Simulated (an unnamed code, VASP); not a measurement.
# CaLa7Ga8O24: results and run times by method

The system is a supercell of composition CaLa7Ga8O24. A run at the HSE06 level (40 atoms, 1×1×1 shifted k mesh) finished in 7.2 min in the unnamed code, on 7 threads of an Arm Neoverse V2.

Cell: 40 atoms, edges of 7.729 Å, angles of 90°, 11.54 Å³ per atom. Single points with forces, populations and analysis of states, run with the unnamed code. Settings: a 1×1×1 shifted k mesh; spin-polarised; symmetry off. Each run used 7 threads of an Arm Neoverse V2.
- r²SCAN (plane waves to 500 eV with PAW): 42 s; gap 0.06 eV, largest force 0.190 eV/Å, net moment 1.00 μB
- HSE06 (plane waves to 420 eV with PAW): 7.2 min; gap 0.51 eV, largest force 0.113 eV/Å, net moment 1.00 μB

No cost ratio is given, since the runs differ in settings. At one k point in this cell, the results of HSE06 may be off.

Starting cell: 40 atoms, edges of 7.729 Å, angles of 90°, 11.54 Å³ per atom. Its atoms' positions may differ from those above. Relaxation of the atoms, computed with the unnamed code. Further output: populations and analysis of states. Settings: plane waves to 420 eV with PAW; a 1×1×1 shifted k mesh; spin-polarised; symmetry off. HSE06 took 37 s on one NVIDIA GB200 GPU and 8 threads of an Arm Neoverse V2. Result: gap 0.52 eV, net moment 1.00 μB.

At one k point in this cell, the results of HSE06 may be off.

Cell: 40 atoms, edges of 7.729 Å, angles of 90°, 11.54 Å³ per atom. Single point with forces, stress, populations and fields on a grid, computed with VASP 6.6.1. Settings: plane waves to 520 eV with PAW (Ca_sv, Ga_d, La, O); a 1×1×1 shifted k mesh; spin-polarised; symmetry off; PBEsol. Result: pressure 2.2 GPa, largest force 0.106 eV/Å.

The HSE06 (single point) run was launched with `dft run in.yaml --threads 7 --pin off --max-ram 13300MiB --runs-dir r --events-out ev --progress --plain`.

Each time is the wall time of a single run on a host shared with other jobs, which makes it rough. Other jobs may have used the GPU too. The unnamed code was a development build of December 2026, and later builds may differ in speed. With spin, its times can include a search for a lower state. Gaps lie between the cell's highest filled and lowest empty level on the k mesh. The 1×1×1 mesh is coarse, and a denser one would cost more. Results belong to these settings; their convergence is not shown here.
